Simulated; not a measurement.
# C2H3O3Si: results and run times by method

C2H3O3Si (SMILES [C]#C[Si](O)(O)O) has 9 atoms, and is taken here as neutral and with spin multiplicity 2. A run at the CCSD(T)/def2-TZVPP level (239 basis functions) took 15 s, on one NVIDIA H100 GPU and 2 threads of an AMD EPYC 7R13 (Zen 3). Every run below took under a minute.

Neighbour distances: Si–O 1.62 Å, Si–C 1.84 Å, C–C 1.21 Å, O–H 0.96 Å. Single points, computed with an electronic-structure code. Settings: unrestricted.

| Method | Basis | Energy (hartree) | Correlation energy (hartree) | Dipole (D) | Wall time | Hardware | Notes |
| --- | --- | --- | --- | --- | --- | --- | --- |
| LDA | def2-TZVPP (239 functions) | −589.84022 | – | – | 6.0 s | 2 threads, AMD EPYC 7R13 (Zen 3) |  |
| revPBE-D4 | def2-TZVPP (239 functions) | −593.17966 | – | – | 9.5 s | 2 threads, AMD EPYC 7R13 (Zen 3) |  |
| B97M-V | def2-TZVPP (239 functions) | −593.18018 | – | – | 24 s | 2 threads, AMD EPYC 7R13 (Zen 3) |  |
| r²SCAN-D4 | def2-TZVPP (239 functions) | −593.14848 | – | 0.98 | 14 s | 2 threads, AMD EPYC 7R13 (Zen 3) | also forces |
| HSE06-D4 | def2-TZVPP (239 functions) | −592.84634 | – | – | 12 s | 2 threads, AMD EPYC 7R13 (Zen 3) |  |
| PBE0-D4 | def2-TZVPP (239 functions) | −592.86715 | – | – | 15 s | 2 threads, AMD EPYC 7R13 (Zen 3) |  |
| r²SCANh-D4 | def2-TZVPP (239 functions) | −593.12846 | – | – | 17 s | 2 threads, AMD EPYC 7R13 (Zen 3) |  |
| PBE-QIDH | def2-TZVPP (239 functions) | −592.73608 | – | – | 14 s | 2 threads, AMD EPYC 7R13 (Zen 3) | 10 frozen orbitals |
| MP2 | def2-QZVPP (445 functions) | −592.35764 | −1.14305 | – | 15 s | 1 × NVIDIA H100 + 2 threads, AMD EPYC 7R13 (Zen 3) | 10 frozen orbitals |
| RPA@PBE | def2-TZVPP (239 functions) | −592.79851 | −1.69244 | – | 23 s | 2 threads, AMD EPYC 7R13 (Zen 3) | 10 frozen orbitals |
| CCSD(T) | def2-TZVPP (239 functions) | −592.33392 | −1.14295 | – | 15 s | 1 × NVIDIA H100 + 2 threads, AMD EPYC 7R13 (Zen 3) | 10 frozen orbitals |

No ratio to LDA/def2-TZVPP is drawn for the higher levels, because of different hardware or settings or searches for a lower state. ⟨S²⟩ of the unrestricted determinant reaches 1.16, against 0.75 for a pure spin state.

The CCSD(T)/def2-TZVPP run was launched with `dft run in.yaml --threads 2 --pin off --events-out ev --progress --plain --max-ram 32768MiB --backend cuda --devices 0, --max-vram 18GiB`.

Times are wall-clock times, each measured once on a host shared with other jobs, which makes it rough. Other jobs may have used the GPU too. The times of the program are those of a development build of December 2026. Unless noted, its times include a search for a lower state from other starts. Results belong to these settings; their convergence is not shown here.
